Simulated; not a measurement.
# What PBE and HSE06 cost for YCuSe2

The system is a crystal of composition YCuSe2. A run at the HSE06 level (4 atoms, 6×6×6 k mesh) needed 5.6 min, on 2 threads of an Arm Neoverse V2.

Cell: 4 atoms, space group R-3m, edges of 6.458 Å, angles of 35.9°, 20.74 Å³ per atom. Single points with forces, stress and bands on a path, run with an electronic-structure code. Settings: no spin polarisation. Each one ran with 2 threads of an Arm Neoverse V2.

| Method | Basis | k mesh | Gap (eV) | Pressure (GPa) | Largest force (eV/Å) | Wall time | Notes |
| --- | --- | --- | --- | --- | --- | --- | --- |
| PBE | PAW, 420 eV | 8×8×8 | 0.84 | 4.2 | 0.092 | 5.8 s |  |
| r²SCAN | PAW, 500 eV | 8×8×8 | 1.10 | 3.5 | 0.000 | 16 s | also fields on a grid |
| HSE06 | PAW, 420 eV | 6×6×6 | 1.78 | 3.9 | 0.158 | 5.6 min |  |

No ratio to PBE is drawn for r²SCAN or HSE06, since the runs differ in settings.

The HSE06 run was launched with `dft run input.yaml --threads 2 --pin off --max-ram 2211MiB --backend cpu --events-out ev --progress --plain --runs-dir out`.

Times are wall-clock times, each measured once on a host shared with other jobs, which makes it rough. The program was a development build of December 2026, and later builds may differ in speed. Gaps are read on the k mesh, which can miss the band edges. Results belong to these settings; their convergence is not shown here.
